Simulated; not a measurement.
# Timings for Li3Al: PBE and r²SCAN

The system is a crystal of composition Li3Al. A relaxation of cell and atoms at the r²SCAN level (8 atoms, 6×6×6 k mesh) needed 2.8 min, on 1 thread of a virtual AMD Turin (Zen 5). Every run below took under five minutes.

Starting cell: 8 atoms, space group R-3c, edges of 5.878 Å, angles of 58.7°, 17.41 Å³ per atom. Relaxations of cell and atoms, computed with an electronic-structure code. Settings: a 6×6×6 k mesh; no spin polarisation.

| Method | Basis | Relaxed volume (Å³/atom) | Gap (eV) | Wall time | Hardware |
| --- | --- | --- | --- | --- | --- |
| PBE | PAW, 420 eV | 17.24 | none | 65 s | 1 thread, Intel Xeon Platinum 8581C (Emerald Rapids) |
| r²SCAN | PAW, 500 eV | 17.46 | none | 2.8 min | 1 thread, virtual AMD Turin (Zen 5) |

No ratio is drawn from the two times, since the runs differ in hardware and settings.

The r²SCAN run was launched with `dft run input.yaml --threads 1 --pin off --max-ram 3072MiB --backend cpu --events-out ev --progress --plain --runs-dir out`.

Each time is the wall time of a single run on a shared host, where other jobs can slow it. The program was a development build of December 2026, and later builds may differ in speed. Results belong to these settings; their convergence is not shown here.
